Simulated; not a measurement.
# Na3F3 at 4 levels of theory: results, times and hardware

Na3F3 has 6 atoms, and is taken here with a charge of +1 and with spin multiplicity 2. A run at the CCSD(T)/def2-SVP level (87 basis functions) took 28 s, on 4 threads of an Arm Neoverse V1, building on an earlier run. Every run below took under a minute.

Neighbour distances: Na–Na 3.45 Å, Na–F 2.02 Å. Single points, run with an electronic-structure code. Settings: unrestricted; no search from other starts; started from an earlier run. Hardware for each run: 4 threads of an Arm Neoverse V1.
- PBE-D4 (def2-TZVP, 189 functions): 11 s; energy −785.85557 hartree
- r²SCAN-D4 (def2-TZVP, 189 functions): 45 s; energy −786.26922 hartree
- PBE0-D4 (def2-TZVP, 189 functions): 18 s; energy −785.86293 hartree
- CCSD(T) (def2-SVP, 87 functions; 6 frozen orbitals): 28 s; energy −783.95937 hartree, correlation energy −0.57114 hartree

No ratio to PBE-D4/def2-TZVP is drawn for r²SCAN-D4/def2-TZVP, PBE0-D4/def2-TZVP or CCSD(T)/def2-SVP, because of different settings or a start from an earlier run.

The CCSD(T)/def2-SVP run was launched with `dft run in.yaml --threads 4 --pin off --events-out ev --progress --plain --max-ram 3916MiB`.

Each time is the wall time of a single run on a host shared with other jobs, which makes it rough. The program was a development build of December 2026, and later builds may differ in speed. The results hold for the settings shown, and need not be converged.
